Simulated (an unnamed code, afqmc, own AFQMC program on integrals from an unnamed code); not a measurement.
# How long does CCSDT(Q) take for CH3Al?

CH3Al has 5 atoms, and is taken here as neutral and with spin multiplicity 1. A run at the CCSDT(Q)/cc-pVTZ level (106 basis functions) needed 14 s in the unnamed code, on one NVIDIA H100 GPU and 2 threads of an AMD EPYC 7R13 (Zen 3).

Neighbour distances: Al–C 1.89 Å, Al–H 1.58 Å, C–H 1.08 Å. Single points, run with the unnamed code.

| Method | Basis | Energy (hartree) | Correlation energy (hartree) | Wall time | Hardware | Notes |
| --- | --- | --- | --- | --- | --- | --- |
| PBE | cc-pVTZ (106 functions) | −281.99942 | – | 14 s | 1 thread, AMD EPYC 7R13 (Zen 3) | unrestricted |
| r²SCAN | cc-pVTZ (106 functions) | −282.15459 | – | 19 s | 1 thread, AMD EPYC 7R13 (Zen 3) | unrestricted |
| HF | cc-pVTZ (106 functions) | −281.43726 | – | 4.9 s | 1 thread, AMD EPYC 7R13 (Zen 3) | unrestricted |
| B3LYP | cc-pVTZ (106 functions) | −282.23196 | – | 8.0 s | 1 thread, AMD EPYC 7R13 (Zen 3) | unrestricted |
| PBE0 | cc-pVTZ (106 functions) | −282.03340 | – | 7.5 s | 1 thread, AMD EPYC 7R13 (Zen 3) | unrestricted |
| ωB97M-V | cc-pVTZ (106 functions) | −282.15156 | – | 28 s | 1 thread, AMD EPYC 7R13 (Zen 3) | unrestricted |
| B2PLYP | cc-pVTZ (106 functions) | −282.04532 | – | 10 s | 1 thread, AMD EPYC 7R13 (Zen 3) | 6 frozen orbitals; unrestricted |
| MP2 | cc-pVDZ (47 functions) | −281.57342 | −0.16167 | 2.4 s | 1 thread, Intel Xeon Platinum 8259CL (Cascade Lake) | no frozen orbitals; unrestricted; also forces |
| RPA@PBE | cc-pVTZ (106 functions) | −281.82370 | −0.41211 | 16 s | 1 thread, AMD EPYC 7R13 (Zen 3) | 6 frozen orbitals; unrestricted |
| CCSD(T) | cc-pVTZ (106 functions) | −281.65582 | −0.25746 | 4.9 s | 1 thread, AMD EPYC 7R13 (Zen 3) | 6 frozen orbitals |
| CCSDT(Q) | cc-pVDZ (47 functions) | −281.59354 | −0.21913 | 13 s | 1 thread, Intel Xeon Platinum 8259CL (Cascade Lake) | 6 frozen orbitals |
| CCSDT(Q) | cc-pVTZ (106 functions) | −281.65910 | −0.26073 | 14 s | 1 × NVIDIA H100 + 2 threads, AMD EPYC 7R13 (Zen 3) | 6 frozen orbitals |

No ratio to PBE/cc-pVTZ is drawn for the higher levels, because of different hardware or settings or searches for a lower state. ⟨S²⟩ of the unrestricted determinant reaches 0.99, against 0.00 for a pure spin state. CCSDT(Q)/cc-pVTZ lies 3.28 millihartree below CCSD(T)/cc-pVTZ. A busy host probably lengthened the run of CCSDT(Q)/cc-pVTZ.

Another geometry was used too. Neighbour distances: Al–C 1.85 Å, Al–H 1.58 Å, C–H 1.08 Å. Single point, run with afqmc (an in-house AFQMC program). Settings: cc-pVDZ (47 functions); 10 correlated electrons; integrals made beforehand. AFQMC/HF (phaseless, with the HF trial state; statistical error 2.29 millihartree) result: energy −281.60498 hartree.

The geometry is the same as just above. Single points, computed with the unnamed code.

| Method | Basis | Energy (hartree) | Correlation energy (hartree) | Wall time | Hardware | Notes |
| --- | --- | --- | --- | --- | --- | --- |
| PBE | cc-pVTZ (106 functions) | −281.99828 | – | 11 s | 1 thread, AMD EPYC 7R13 (Zen 3) | unrestricted |
| CCSD(T) | def2-TZVPP (115 functions) | −281.65480 | −0.25697 | 7.0 s | 1 × NVIDIA H100 + 1 thread, AMD EPYC 7R13 (Zen 3) | 6 frozen orbitals |

No ratio is drawn from the two times, since the runs differ in hardware and settings. ⟨S²⟩ of the unrestricted determinant reaches 0.92, against 0.00 for a pure spin state.

Another geometry was used too. Neighbour distances: Al–C 1.85 Å, Al–H 1.58 Å, C–H 1.08 Å. No bond of normal length joins CH2Al and H, which come within 2.91 Å. The geometry need not be a minimum. Single points, run with the unnamed code. Each one ran with 1 thread of an Arm Neoverse V1.

| Method | Basis | Energy (hartree) | Wall time | Notes |
| --- | --- | --- | --- | --- |
| PBE | cc-pVDZ (47 functions) | −281.87863 | 11 s | unrestricted |
| FIC-NEVPT4(SD)(10,5) | 6-31G (28 functions) | −281.33721 | 0.72 s | frozen core |

No cost ratio is given, since the runs differ in settings. ⟨S²⟩ of the unrestricted determinant reaches 1.17, against 0.00 for a pure spin state.

The CCSDT(Q)/cc-pVTZ run was launched with `dft run in.yaml --threads 2 --pin off --events-out ev --progress --plain --max-ram 24576MiB --backend cuda --devices 0, --max-vram 18GiB`.

Times are wall-clock times, each measured once on a shared host, where other jobs can slow it. Other jobs may have used the GPU too. The unnamed code was a development build of December 2026, and later builds may differ in speed. Unless noted, its times include a search for a lower state from other starts. Results belong to these settings; their convergence is not shown here.
